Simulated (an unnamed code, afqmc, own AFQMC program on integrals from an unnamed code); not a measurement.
# The cost of calculations on Al2HCl

Al2HCl has 4 atoms, and is taken here as neutral and with spin multiplicity 1.

Neighbour distances: Al–Cl 2.13 Å, Al–Al 2.66 Å, Al–H 1.82 Å. Single points, computed with the unnamed code.

| Method | Basis | Energy (hartree) | Correlation energy (hartree) | Wall time | Hardware | Notes |
| --- | --- | --- | --- | --- | --- | --- |
| LDA | cc-pVTZ (116 functions) | −942.11745 | – | 1.6 s | 1 thread, AMD EPYC 7R13 (Zen 3) | unrestricted |
| PBE | cc-pVTZ (116 functions) | −945.25256 | – | 3.4 s | 1 thread, AMD EPYC 7R13 (Zen 3) | unrestricted |
| r²SCAN | cc-pVTZ (116 functions) | −945.62262 | – | 16 s | 1 thread, AMD EPYC 7R13 (Zen 3) | unrestricted |
| HF | cc-pVTZ (116 functions) | −943.97536 | – | 16 s | 1 thread, AMD EPYC 7R13 (Zen 3) | unrestricted |
| B3LYP | cc-pVTZ (116 functions) | −945.77262 | – | 4.6 s | 1 thread, AMD EPYC 7R13 (Zen 3) | unrestricted |
| PBE0 | cc-pVTZ (116 functions) | −945.33346 | – | 6.5 s | 1 thread, AMD EPYC 7R13 (Zen 3) | unrestricted |
| ωB97M-V | cc-pVTZ (116 functions) | −945.66357 | – | 15 s | 1 thread, AMD EPYC 7R13 (Zen 3) | unrestricted |
| B2PLYP | cc-pVTZ (116 functions) | −945.35047 | – | 12 s | 1 thread, AMD EPYC 7R13 (Zen 3) | 15 frozen orbitals; unrestricted |
| MP2 | cc-pVDZ (59 functions) | −944.17814 | −0.23764 | 3.9 s | 1 thread, Intel Xeon Platinum 8259CL (Cascade Lake) | 15 frozen orbitals; unrestricted; no search from other starts; also forces |
| RPA@PBE | cc-pVTZ (116 functions) | −944.53096 | −0.58557 | 5.5 s | 1 thread, AMD EPYC 7R13 (Zen 3) | 15 frozen orbitals; unrestricted |
| SC-NEVPT2(8,8) | cc-pVDZ (59 functions) | −944.19103 | – | 26 s | 1 thread, Intel Xeon Platinum 8259CL (Cascade Lake) | frozen core |
| CCSD(T) | cc-pVTZ (116 functions) | −944.35081 | −0.37543 | 6.0 s | 1 × NVIDIA H100 + 2 threads, AMD EPYC 7R13 (Zen 3) | 15 frozen orbitals; unrestricted |
| CCSDT(Q) | STO-3G (28 functions) | −935.00659 | −0.09900 | 55 s | 1 thread, Intel Xeon Platinum 8259CL (Cascade Lake) | no frozen orbitals; unrestricted; scalar-relativistic |

No ratio to PBE/cc-pVTZ is drawn for the higher levels, because of different hardware or settings or searches for a lower state. ⟨S²⟩ of the unrestricted determinant reaches 0.30, against 0.00 for a pure spin state. The T1 diagnostic reaches 0.064, so coupled cluster is less dependable here than usual.

The geometry is the same as above. Single point, computed with afqmc (an in-house AFQMC program). Settings: cc-pVDZ (59 functions); unrestricted; 14 correlated electrons; integrals made beforehand. AFQMC/HF (phaseless, with the HF trial state; statistical error 2.11 millihartree) result: energy −944.23520 hartree.

The AFQMC/HF/cc-pVDZ run was launched with `afqmc ham --method phaseless --trial hf --walkers 120 --populations 1 --least-time 40 --time-step 0.005 --steps-per-block 20 --equilibration-blocks 112 --max-blocks 600 --target-error 0.00135 --factor-cut 1e-05 --start spin_pure --seed 7418 --taylor-order 6`.

Each time is the wall time of a single run on a shared host, where other jobs can slow it. Other jobs may have used the GPU too. The times of the unnamed code are those of a development build of December 2026. Unless noted, its times include a search for a lower state from other starts. Results belong to these settings; their convergence is not shown here.
